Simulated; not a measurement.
The cost of calculations on C2H8BNSi

C2H8BNSi (SMILES BN([SiH3])C=C) has 13 atoms, and is taken here as neutral and with spin multiplicity 1. A run at the CCSD(T)/def2-TZVPP level (278 basis functions) took 9.0 s, on one NVIDIA H100 GPU and 2 threads of an AMD EPYC 7R13 (Zen 3). Every run below took under ten seconds.

Neighbour distances include: Si–N 1.77 Å, C–N 1.40 Å, B–N 1.41 Å, C–C 1.33 Å. Single points, run with an electronic-structure code.

Method     Basis                        Energy (hartree)  Correlation energy (hartree)  HOMO–LUMO gap (eV)  Dipole (D)  Wall time  Hardware                                            Notes
LDA        def2-TZVPP (278 functions)   −447.53450        –                             4.36                –           2.9 s      1 × NVIDIA H100 + 2 threads, AMD EPYC 7R13 (Zen 3)
revPBE-D4  def2-TZVPP (278 functions)   −450.12021        –                             4.43                –           2.8 s      1 × NVIDIA H100 + 2 threads, AMD EPYC 7R13 (Zen 3)
B97M-V     def2-TZVPP (278 functions)   −450.13235        –                             4.85                –           5.0 s      1 × NVIDIA H100 + 2 threads, AMD EPYC 7R13 (Zen 3)
r²SCAN-D4  def2-TZVPP (278 functions)   −450.07722        –                             4.87                0.83        3.9 s      1 × NVIDIA H100 + 2 threads, AMD EPYC 7R13 (Zen 3)  also forces
BHLYP-D4   def2-TZVPP (278 functions)   −450.12498        –                             8.28                –           3.3 s      1 × NVIDIA H100 + 2 threads, AMD EPYC 7R13 (Zen 3)
HSE06-D4   def2-TZVPP (278 functions)   −449.86749        –                             5.62                –           3.9 s      1 × NVIDIA H100 + 2 threads, AMD EPYC 7R13 (Zen 3)
PBE0-D4    def2-TZVPP (278 functions)   −449.88463        –                             6.40                –           3.2 s      1 × NVIDIA H100 + 2 threads, AMD EPYC 7R13 (Zen 3)
PBE-QIDH   def2-TZVPP (278 functions)   −449.76884        –                             –                   –           4.8 s      1 × NVIDIA H100 + 2 threads, AMD EPYC 7R13 (Zen 3)  9 frozen orbitals
MP2        cc-pV(Q+d)Z (524 functions)  −449.38366        −0.81443                      –                   –           4.1 s      1 × NVIDIA H100 + 2 threads, AMD EPYC 7R13 (Zen 3)  9 frozen orbitals
RPA@PBE    def2-TZVPP (278 functions)   −449.81647        −1.32060                      –                   –           3.3 s      1 × NVIDIA H100 + 2 threads, AMD EPYC 7R13 (Zen 3)  9 frozen orbitals
CCSD(T)    cc-pV(D+d)Z (119 functions)  −449.20256        −0.70911                      –                   –           9.1 s      2 threads, AMD EPYC 7R13 (Zen 3)                    9 frozen orbitals
CCSD(T)    def2-TZVPP (278 functions)   −449.40435        −0.85002                      –                   –           9.0 s      1 × NVIDIA H100 + 2 threads, AMD EPYC 7R13 (Zen 3)  9 frozen orbitals

No ratio to LDA/def2-TZVPP is drawn for the higher levels, because of different hardware or settings or a GPU on a shared host.

The CCSD(T)/def2-TZVPP run was launched with:
    dft run in.yaml --threads 2 --pin off --events-out ev --progress --plain --max-ram 22528MiB --backend cuda --devices 0, --max-vram 18GiB

Times are wall-clock times, each measured once on a shared host, where other jobs can slow it. Other jobs may have used the GPU too. The times of the program are those of a development build of December 2026. Unless noted, its times include a search for a lower state from other starts. Results belong to these settings; their convergence is not shown here.
